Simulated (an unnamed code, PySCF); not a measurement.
How long does CCSD(T) take for C4H5FS?

C4H5FS (SMILES FC1=CCCS1) has 11 atoms, and is taken here as neutral and with spin multiplicity 1. A run at the CCSD(T)/def2-SVP level (113 basis functions) took 21 s in the unnamed code, on 2 threads of an Intel Xeon at 2.7 GHz.

Neighbour distances: C–S 1.78 to 1.85 Å, C–F 1.33 Å, C–C 1.34 to 1.54 Å, C–H 1.09 to 1.11 Å. Single points, run with the unnamed code. Each one ran with 2 threads of an Intel Xeon at 2.7 GHz.

Method   Basis                       Energy (hartree)  Correlation energy (hartree)  Wall time  Notes
MP2      def2-TZVPP (267 functions)  −652.50063        −1.07071                      15 s       10 frozen orbitals
CCSD(T)  def2-SVP (113 functions)    −651.91975        −0.92834                      21 s       10 frozen orbitals

No ratio is drawn from the two times, since the runs differ in settings.

Another geometry was used too. Neighbour distances: C–S 1.76 to 1.83 Å, C–F 1.33 Å, C–C 1.33 to 1.53 Å, C–H 1.07 to 1.09 Å. TDDFT calculation with polarisability and fields on a grid, run with PySCF 2.14.0 (with in-house routines). Settings: def2-SVPD (170 functions); density fitting; PBE0 (6 singlets and 2 triplets). Result: lowest singlet excitation 4.62 eV, HOMO–LUMO gap 6.16 eV.

Another geometry was used too. Neighbour distances: C–S 1.76 to 1.83 Å, C–F 1.33 Å, C–C 1.33 to 1.53 Å, C–H 1.07 to 1.10 Å. Single point, computed with the unnamed code. Settings: def2-SVP (113 functions); no search from other starts. r²SCAN-D4 took 3.9 s on 2 threads of an Intel Xeon at 2.7 GHz. Result: energy −652.95907 hartree.

The CCSD(T)/def2-SVP run was launched with:
    dft run input.yaml --threads 2 --pin off --max-ram 4350MiB --events-out events.jsonl --progress --plain --runs-dir runs

Each time is the wall time of a single run on a shared host, where other jobs can slow it. The times of the unnamed code are those of a development build of December 2026. Unless noted, its times include a search for a lower state from other starts. The results hold for the settings shown, and need not be converged.
